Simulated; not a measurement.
Timings for Mg3H4O5: PBE and r²SCAN

The system is a crystal of composition Mg3H4O5. A relaxation of cell and atoms at the r²SCAN level (12 atoms, 6×6×2 k mesh) finished in 43 s, on 1 thread of an Arm Neoverse V2. Every run below took under a minute.

Starting cell: 12 atoms, space group P-3m1, edges of 3.112, 3.112 and 12.768 Å, angles of 90°, 90° and 120°, 8.92 Å³ per atom. Relaxations of cell and atoms, run with an electronic-structure code. Settings: a 6×6×2 k mesh; no spin polarisation.

Method  Basis        Relaxed volume (Å³/atom)  Gap (eV)  Wall time  Hardware
PBE     PAW, 420 eV  8.89                      3.49      39 s       1 thread, Intel Xeon at 2.5 GHz (Skylake/Cascade Lake)
r²SCAN  PAW, 500 eV  8.35                      4.59      43 s       1 thread, Arm Neoverse V2

No cost ratio is given, since the runs differ in hardware and settings.

The r²SCAN run was launched with:
    dft run input.yaml --threads 1 --pin off --max-ram 2560MiB --backend cpu --events-out ev --progress --plain --runs-dir out

Each time is the wall time of a single run on a shared host, where other jobs can slow it. The program was a development build of December 2026, and later builds may differ in speed. Gaps are read on the k mesh, which can miss the band edges. The results hold for the settings shown, and need not be converged.
